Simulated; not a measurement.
# CHF3S at 2 levels of theory: results, times and hardware

CHF3S (SMILES FC(F)(F)S) has 6 atoms, and is taken here as neutral and with spin multiplicity 3, which need not be its ground state. A run at the PBE0/def2-TZVPD level (212 basis functions) needed 42 s, on 1 thread of an AMD EPYC (Zen 3). Every run below took under a minute.

Neighbour distances: C–S 1.82 Å, C–F 1.33 to 1.34 Å, S–H 1.35 Å. Single point, run with an electronic-structure code. Settings: def2-TZVPD (212 functions); unrestricted. PBE0 took 42 s on 1 thread of an AMD EPYC (Zen 3). Result: energy −735.94279 hartree.

Another geometry was used too. Neighbour distances: C–S 1.83 Å, C–F 1.32 to 1.33 Å, S–H 1.33 Å. Single point, run with an electronic-structure code. Settings: def2-SVP (79 functions); unrestricted; no search from other starts. r²SCAN-D4 took 8.4 s on 1 thread of an AMD EPYC (Zen 3). Result: energy −735.66305 hartree.

The PBE0/def2-TZVPD run was launched with `dft run input.yaml --threads 1 --pin off --max-ram 2610MiB --events-out events.jsonl --progress --plain --runs-dir runs`.

Times are wall-clock times, each measured once on a shared host, where other jobs can slow it. The times of the program are those of a development build of December 2026. Unless noted, its times include a search for a lower state from other starts. The results hold for the settings shown, and need not be converged.
